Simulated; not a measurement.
# Ge2F4 at 3 levels of theory: results, times and hardware

Ge2F4 has 6 atoms, and is taken here with a charge of −1 and with spin multiplicity 2. A run at the PBE0-D4/def2-TZVPD level (268 basis functions) took 17 s, on 4 threads of an Arm Neoverse V2. Every run below took under a minute.

Neighbour distances: Ge–F 1.77 to 2.01 Å. Single points, computed with an electronic-structure code. Settings: def2-TZVPD (268 functions); unrestricted; no search from other starts. Each one ran with 4 threads of an Arm Neoverse V2.
- PBE-D4 (started from an earlier run): 5.5 s; energy −4552.79857 hartree
- BHLYP-D4 (started from an earlier run): 16 s; energy −4553.59336 hartree
- PBE0-D4: 17 s; energy −4552.87545 hartree

No ratio to PBE-D4 is drawn for BHLYP-D4 or PBE0-D4, because of different settings or a start from an earlier run. The highest filled level lies above zero in at least one run, where the extra charge is then held only by the finite basis.

The PBE0-D4 run was launched with `dft run in.yaml --threads 4 --pin off --events-out ev --progress --plain --max-ram 4787MiB`.

Times are wall-clock times, each measured once on a shared host, where other jobs can slow it. The times of the program are those of a development build of December 2026. Results belong to these settings; their convergence is not shown here.
